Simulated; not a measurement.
How long does CCSD(T) take for C2H3BrFI?

C2H3BrFI (SMILES FC(Br)CI) has 8 atoms, and is taken here as neutral and with spin multiplicity 1. A run at the CCSD(T)/def2-TZVPP level (233 basis functions) needed 3.4 min, on 4 threads of an Intel Xeon at 2.8 GHz. Every run below took under five minutes.

Neighbour distances include: C–I 2.13 Å, C–Br 1.94 Å, C–F 1.36 Å, C–C 1.50 Å. Single points, run with an electronic-structure code. Settings: core potential. Hardware for each run: 4 threads of an Intel Xeon at 2.8 GHz.

Method     Basis                       Energy (hartree)  Correlation energy (hartree)  HOMO–LUMO gap (eV)  Dipole (D)  Wall time  Notes
PBE-D4     def2-TZVPP (233 functions)  −3049.20815       –                             4.29                1.28        2.7 s      also forces
r²SCAN-D4  def2-TZVPP (233 functions)  −3049.81073       –                             4.78                1.37        4.7 s      also forces
B3LYP-D4   def2-TZVPP (233 functions)  −3049.93175       –                             5.90                1.29        5.5 s      also forces
PBE0-D4    def2-TZVPP (233 functions)  −3049.32902       –                             6.39                –           3.5 s
ωB97X-V    def2-TZVPP (233 functions)  −3049.49349       –                             10.82               –           8.5 s
B2PLYP     def2-TZVPP (233 functions)  −3049.12004       –                             –                   –           7.0 s      16 frozen orbitals
MP2        def2-QZVPP (432 functions)  −3048.01844       −1.89982                      –                   –           25 s       16 frozen orbitals
CCSD(T)    def2-TZVPP (233 functions)  −3047.45720       −1.39695                      –                   –           3.4 min    16 frozen orbitals

On like hardware and at like settings, r²SCAN-D4/def2-TZVPP took about 1.7 times as long as PBE-D4/def2-TZVPP, and B3LYP-D4/def2-TZVPP about 2.0 times. No ratio to PBE-D4/def2-TZVPP is drawn for the other higher levels, since the runs differ in settings.

The CCSD(T)/def2-TZVPP run was launched with:
    dft run in.yaml --threads 4 --pin off --events-out ev --progress --plain --max-ram 10444MiB

Times are wall-clock times, each measured once on a host shared with other jobs, which makes it rough. The program was a development build of December 2026, and later builds may differ in speed. Unless noted, its times include a search for a lower state from other starts. The results hold for the settings shown, and need not be converged.
